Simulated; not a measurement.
# The cost of calculations on CH2BNO

CH2BNO has 6 atoms, and is taken here with a charge of +1 and with spin multiplicity 2. A run at the CCSD(T)/def2-QZVPP level (288 basis functions) needed 9.0 s, on one NVIDIA H100 GPU and 2 threads of an AMD EPYC 7R13 (Zen 3).

Neighbour distances: C–O 1.16 Å, C–N 1.20 Å, B–N 1.40 Å, B–H 1.19 to 1.20 Å. Single points, run with an electronic-structure code. Settings: unrestricted.

| Method | Basis | Energy (hartree) | Correlation energy (hartree) | Wall time | Hardware | Notes |
| --- | --- | --- | --- | --- | --- | --- |
| PBE-D4 | def2-TZVPP (152 functions) | −193.62150 | – | 2.5 s | 2 threads, AMD EPYC 7R13 (Zen 3) |  |
| r²SCAN-D4 | def2-TZVPP (152 functions) | −193.73954 | – | 3.7 s | 2 threads, AMD EPYC 7R13 (Zen 3) |  |
| B3LYP-D4 | def2-TZVPP (152 functions) | −193.85008 | – | 2.6 s | 2 threads, AMD EPYC 7R13 (Zen 3) |  |
| PBE0-D4 | def2-TZVPP (152 functions) | −193.61162 | – | 3.0 s | 2 threads, AMD EPYC 7R13 (Zen 3) |  |
| ωB97M-V | def2-TZVPP (152 functions) | −193.76790 | – | 8.5 s | 2 threads, AMD EPYC 7R13 (Zen 3) |  |
| B2PLYP | def2-TZVPP (152 functions) | −193.68872 | – | 8.0 s | 2 threads, AMD EPYC 7R13 (Zen 3) | 4 frozen orbitals |
| CCSD(T) | def2-TZVPP (152 functions) | −193.43681 | −0.66689 | 2.3 s | 1 × NVIDIA H100 + 2 threads, AMD EPYC 7R13 (Zen 3) | 4 frozen orbitals |
| CCSD(T) | def2-QZVPP (288 functions) | −193.48549 | −0.70721 | 9.0 s | 1 × NVIDIA H100 + 2 threads, AMD EPYC 7R13 (Zen 3) | 4 frozen orbitals |

No ratio to PBE-D4/def2-TZVPP is drawn for the higher levels, because of different hardware or settings or searches for a lower state. ⟨S²⟩ of the unrestricted determinant reaches 0.90, against 0.75 for a pure spin state. The T1 diagnostic reaches 0.046, so coupled cluster is less dependable here than usual.

Another geometry was used too. Neighbour distances: C–O 1.28 Å, C–N 1.25 Å, B–N 1.44 Å, B–H 1.19 to 1.23 Å. The geometry need not be a minimum. Single point, computed with an electronic-structure code. Settings: STO-3G (22 functions); unrestricted. RPA@PBE (4 frozen orbitals) took 1.9 s on 2 threads of an AMD EPYC 7R13 (Zen 3). Result: energy −190.58330 hartree, correlation energy −0.45384 hartree.

The CCSD(T)/def2-QZVPP run was launched with `dft run in.yaml --threads 2 --pin off --events-out ev --progress --plain --max-ram 22528MiB --backend cuda --devices 0, --max-vram 18GiB`.

Times are wall-clock times, each measured once on a shared host, where other jobs can slow it. Other jobs may have used the GPU too. The program was a development build of December 2026, and later builds may differ in speed. Unless noted, its times include a search for a lower state from other starts. Results belong to these settings; their convergence is not shown here.
